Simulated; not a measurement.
# BSi2NH7OCl: results and run times by method

BSi2NH7OCl has 13 atoms, and is taken here as neutral and with spin multiplicity 1. A run at the CCSD(T)/def2-TZVPP level (317 basis functions) took 5.5 s, on one NVIDIA H100 GPU and 4 threads of an AMD EPYC 7R13 (Zen 3).

Neighbour distances include: B–Cl 1.79 Å, Si–N 1.75 to 1.76 Å, B–O 1.36 Å, B–N 1.41 Å. The geometry need not be a minimum. Single points, run with an electronic-structure code. Each run used one NVIDIA H100 GPU and 4 threads of an AMD EPYC 7R13 (Zen 3).

| Method | Basis | Energy (hartree) | Correlation energy (hartree) | HOMO–LUMO gap (eV) | Wall time | Notes |
| --- | --- | --- | --- | --- | --- | --- |
| LDA | def2-TZVPP (317 functions) | −1193.38621 | – | – | 1.8 s |  |
| PBE-D4 | def2-TZVPP (317 functions) | −1197.82037 | – | – | 1.6 s |  |
| B97M-V | def2-TZVPP (317 functions) | −1198.21427 | – | – | 2.3 s |  |
| r²SCAN-D4 | def2-TZVPP (317 functions) | −1198.33548 | – | – | 2.1 s |  |
| B3LYP-D4 | def2-TZVPP (317 functions) | −1198.58739 | – | – | 1.9 s |  |
| PBE0-D4 | def2-TZVPP (317 functions) | −1197.93042 | – | 8.08 | 2.0 s |  |
| ωB97M-V | def2-TZVPP (317 functions) | −1198.37640 | – | – | 2.5 s |  |
| PBE-QIDH | def2-TZVPP (317 functions) | −1197.65216 | – | – | 2.4 s | 18 frozen orbitals |
| MP2 | def2-QZVPP (591 functions) | −1196.83339 | −1.06288 | – | 3.5 s | 18 frozen orbitals |
| RPA@PBE | def2-TZVPP (317 functions) | −1197.31311 | −1.66208 | – | 2.5 s | 18 frozen orbitals |
| CCSD(T) | def2-TZVPP (317 functions) | −1196.81877 | −1.08690 | – | 5.5 s | 18 frozen orbitals |

No ratio to PBE-D4/def2-TZVPP is drawn for the higher levels, because of different settings or a GPU on a shared host.

The CCSD(T)/def2-TZVPP run was launched with `dft run in.yaml --threads 4 --pin off --events-out ev --progress --plain --max-ram 46080MiB --backend cuda --devices 0, --max-vram 37GiB`.

Times are wall-clock times, each measured once on a shared host, where other jobs can slow it. Other jobs may have used the GPU too. The times of the program are those of a development build of December 2026. Unless noted, its times include a search for a lower state from other starts. Results belong to these settings; their convergence is not shown here.
